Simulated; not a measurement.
# The cost of calculations on HS2OI

HS2OI (SMILES OS(=S)I) has 5 atoms, and is taken here as neutral and with spin multiplicity 1. A run at the CCSD(T)/def2-TZVP level (161 basis functions) took 40 s, on 2 threads of an AMD EPYC 9R14 (Zen 4).

Neighbour distances: S–I 2.52 Å, S–S 1.90 Å, S–O 1.64 Å, O–H 0.97 Å. Single points, run with an electronic-structure code. Each run used 2 threads of an AMD EPYC 9R14 (Zen 4).
- r²SCAN-D4 (def2-SVP, 81 functions; no search from other starts; core potential): 0.90 s; energy −1169.59955 hartree
- HF (STO-3G, 51 functions): 0.32 s; energy −7711.34102 hartree

No ratio is drawn from the two times, since the runs differ in settings.

Another geometry was used too. Neighbour distances: S–I 2.67 Å, S–S 1.92 Å, S–O 1.66 Å, O–H 0.98 Å. Single point, computed with an electronic-structure code. Settings: def2-TZVP (161 functions); core potential. CCSD(T) (15 frozen orbitals) took 40 s on 2 threads of an AMD EPYC 9R14 (Zen 4). Result: energy −1168.30563 hartree, correlation energy −1.13134 hartree.

The CCSD(T)/def2-TZVP run was launched with `dft run input.yaml --threads 2 --pin off --max-ram 4350MiB --events-out events.jsonl --progress --plain --runs-dir runs`.

Times are wall-clock times, each measured once on a shared host, where other jobs can slow it. The times of the program are those of a development build of December 2026. Unless noted, its times include a search for a lower state from other starts. Results belong to these settings; their convergence is not shown here.
